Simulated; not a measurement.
# Timings for Ge2O2: PBE, PBE0 and more

Ge2O2 has 4 atoms, and is taken here with a charge of −1 and with spin multiplicity 2. A run at the PBE0-D4/def2-TZVPD level (188 basis functions) needed 5.5 s, on 4 threads of an Arm Neoverse V2, building on an earlier run. Every run below took under ten seconds.

Neighbour distances: Ge–Ge 2.71 Å, Ge–O 1.86 Å. Single points, computed with an electronic-structure code. Settings: def2-TZVPD (188 functions); unrestricted; no search from other starts; started from an earlier run. Each run used 4 threads of an Arm Neoverse V2.
- PBE-D4: 2.7 s; energy −4303.87856 hartree
- r²SCAN-D4: 6.5 s; energy −4304.55703 hartree
- PBE0-D4: 5.5 s; energy −4303.95828 hartree

No ratio to PBE-D4 is drawn for r²SCAN-D4 or PBE0-D4, because of a start from an earlier run. The highest filled level lies above zero in at least one run, where the extra charge is then held only by the finite basis.

The PBE0-D4 run was launched with `dft run in.yaml --threads 4 --pin off --events-out ev --progress --plain --max-ram 3916MiB`.

Each time is the wall time of a single run on a host shared with other jobs, which makes it rough. The times of the program are those of a development build of December 2026. The results hold for the settings shown, and need not be converged.
